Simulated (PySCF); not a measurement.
C6H11F: results and run times by method

C6H11F (SMILES FCC1CCCC1) has 18 atoms, and is taken here as neutral and with spin multiplicity 1. An NMR calculation at the PBE0/pcSseg-1 level (174 basis functions) finished in 36 s in PySCF, on 1 thread of an Arm Neoverse N1. Every run below took under a minute.

Neighbour distances: C–F 1.38 Å, C–C 1.52 to 1.54 Å, C–H 1.09 to 1.10 Å. NMR calculations, run with PySCF 2.14.0 (with in-house routines). Settings: pcSseg-1 (174 functions); density fitting. Each run used 1 thread of an Arm Neoverse N1.

Method     Mean C shielding (ppm)  Mean H shielding (ppm)  HOMO–LUMO gap (eV)  Wall time  Notes
CAM-B3LYP  142.0                   29.53                   12.58               53 s       continuum solvent, acetone; also field gradients
PBE0       144.2                   29.47                   10.29               36 s       continuum solvent, chloroform

No cost ratio is given, since the runs differ in settings.

Times are wall-clock times, each measured once on a host shared with other jobs, which makes it rough. Results belong to these settings; their convergence is not shown here.
